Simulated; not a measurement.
# The cost of calculations on BSnH2Cl

BSnH2Cl has 5 atoms, and is taken here as neutral and with spin multiplicity 3, which need not be its ground state. A run at the PBE0/def2-TZVPD level (157 basis functions) took 15 s, on 1 thread of an Intel Xeon at 2.5 GHz (Skylake/Cascade Lake). Every run below took under a minute.

Neighbour distances: Sn–Cl 2.55 Å, B–Sn 2.25 Å, B–Cl 2.04 Å, B–H 1.21 Å. Single point, computed with an electronic-structure code. Settings: def2-TZVPD (157 functions); unrestricted; core potential. PBE0 took 15 s on 1 thread of an Intel Xeon at 2.5 GHz (Skylake/Cascade Lake). Result: energy −700.36526 hartree.

Another geometry was used too. Neighbour distances: Sn–Cl 2.44 Å, B–Sn 2.27 Å, B–Cl 1.99 Å, B–H 1.18 Å. Single point, computed with an electronic-structure code. Settings: def2-SVP (68 functions); unrestricted; no search from other starts; core potential. r²SCAN-D4 took 5.1 s on 1 thread of an Intel Xeon at 2.5 GHz (Skylake/Cascade Lake). Result: energy −700.38423 hartree.

The PBE0/def2-TZVPD run was launched with `dft run input.yaml --threads 1 --pin off --max-ram 2610MiB --events-out events.jsonl --progress --plain --runs-dir runs`.

Times are wall-clock times, each measured once on a host shared with other jobs, which makes it rough. The program was a development build of December 2026, and later builds may differ in speed. Unless noted, its times include a search for a lower state from other starts. Results belong to these settings; their convergence is not shown here.
